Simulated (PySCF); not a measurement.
# Timings for C5H10GeSi: CAM-B3LYP and PBE0

C5H10GeSi (SMILES [SiH3][CH2][GeH]1[CH]=CC=[CH]1) has 17 atoms, and is taken here as neutral and with spin multiplicity 1. An NMR calculation at the PBE0/pcSseg-1 level (200 basis functions) took 31 s in PySCF, on 1 thread of an Arm Neoverse V2. Every run below took under a minute.

Neighbour distances include: Ge–C 1.95 to 1.96 Å, Si–C 1.88 Å, C–C 1.35 to 1.48 Å, Ge–H 1.54 Å. NMR calculations, run with PySCF 2.14.0 (with in-house routines). Settings: pcSseg-1 (200 functions); density fitting. Each one ran with 1 thread of an Arm Neoverse V2.
- CAM-B3LYP: 42 s; mean C shielding 65.9 ppm, mean H shielding 27.04 ppm, HOMO–LUMO gap 7.67 eV
- PBE0 (continuum solvent, dimethylsulfoxide): 31 s; mean C shielding 69.5 ppm, mean H shielding 26.77 ppm, HOMO–LUMO gap 5.30 eV

No ratio is drawn from the two times, since the runs differ in settings.

Each time is the wall time of a single run on a host shared with other jobs, which makes it rough. The results hold for the settings shown, and need not be converged.
